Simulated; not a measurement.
# How long does CCSD(T) take for ZrBr3F?

ZrBr3F has 5 atoms, and is taken here as neutral and with spin multiplicity 3, which need not be its ground state. A run at the CCSD(T)/def2-SVP level (141 basis functions) finished in 5.2 min, on 2 threads of an Intel Xeon Platinum 8259CL (Cascade Lake). Every run below took under ten minutes.

Neighbour distances: Zr–Br 2.50 to 2.68 Å, Br–Br 2.86 Å, Zr–F 1.89 Å. Single points, run with an electronic-structure code. Settings: unrestricted; core potential. Each one ran with 2 threads of an Intel Xeon Platinum 8259CL (Cascade Lake).

| Method | Basis | Energy (hartree) | Correlation energy (hartree) | Wall time | Notes |
| --- | --- | --- | --- | --- | --- |
| MP2 | def2-TZVPP (231 functions) | −7864.88489 | −1.38409 | 70 s | 28 frozen orbitals |
| CCSD(T) | def2-SVP (141 functions) | −7863.53546 | −1.12082 | 5.2 min | 28 frozen orbitals |

No cost ratio is given, since the runs differ in settings.

The CCSD(T)/def2-SVP run was launched with `dft run input.yaml --threads 2 --pin off --max-ram 6090MiB --events-out events.jsonl --progress --plain --runs-dir runs`.

Times are wall-clock times, each measured once on a shared host, where other jobs can slow it. The program was a development build of December 2026, and later builds may differ in speed. Unless noted, its times include a search for a lower state from other starts. Results belong to these settings; their convergence is not shown here.
